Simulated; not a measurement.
The cost of calculations on Si3H8SO

Si3H8SO (SMILES O[SiH]([SiH3])[SiH2]S) has 13 atoms, and is taken here as neutral and with spin multiplicity 1. A run at the CCSD(T)/def2-TZVPP level (311 basis functions) needed 9.0 min, on 4 threads of an Intel Xeon at 2.6 GHz. Every run below took under ten minutes.

Neighbour distances include: Si–S 2.16 Å, Si–Si 2.34 to 2.35 Å, Si–O 1.66 Å, S–H 1.34 Å. Single points, computed with an electronic-structure code. Each run used 4 threads of an Intel Xeon at 2.6 GHz.

Method      Basis                       Energy (hartree)  Correlation energy (hartree)  HOMO–LUMO gap (eV)  Dipole (D)  Wall time  Notes
LDA         def2-TZVPP (311 functions)  −1341.39979       –                             4.25                –           3.3 s
revPBE-D4   def2-TZVPP (311 functions)  −1346.59965       –                             4.43                –           3.9 s
B97M-V      def2-TZVPP (311 functions)  −1346.50426       –                             4.83                –           14 s
r²SCAN-D4   def2-TZVPP (311 functions)  −1346.70622       –                             4.85                1.00        10 s       also forces
HSE06-D4    def2-TZVPP (311 functions)  −1346.23844       –                             5.52                –           9.0 s
PBE0-D4     def2-TZVPP (311 functions)  −1346.27030       –                             6.28                –           8.0 s
r²SCAN0-D4  def2-TZVPP (311 functions)  −1346.68078       –                             6.56                –           11 s
PBE-QIDH    def2-TZVPP (311 functions)  −1345.90773       –                             –                   –           13 s       21 frozen orbitals
MP2         def2-QZVPP (577 functions)  −1344.89844       −0.85769                      –                   –           39 s       21 frozen orbitals
RPA@PBE     def2-TZVPP (311 functions)  −1345.33587       −1.41561                      –                   –           8.5 s      21 frozen orbitals
CCSD(T)     def2-TZVPP (311 functions)  −1344.90146       −0.90257                      –                   –           9.0 min    21 frozen orbitals

With matching settings and hardware, PBE-QIDH/def2-TZVPP took about 3.8 times as long as LDA/def2-TZVPP, RPA@PBE/def2-TZVPP about 2.6 times and CCSD(T)/def2-TZVPP about 160 times. No ratio to LDA/def2-TZVPP is drawn for r²SCAN-D4/def2-TZVPP or MP2/def2-QZVPP, since the runs differ in settings.

The CCSD(T)/def2-TZVPP run was launched with:
    dft run in.yaml --threads 4 --pin off --events-out ev --progress --plain --max-ram 10444MiB

Each time is the wall time of a single run on a shared host, where other jobs can slow it. The program was a development build of December 2026, and later builds may differ in speed. Unless noted, its times include a search for a lower state from other starts. Results belong to these settings; their convergence is not shown here.
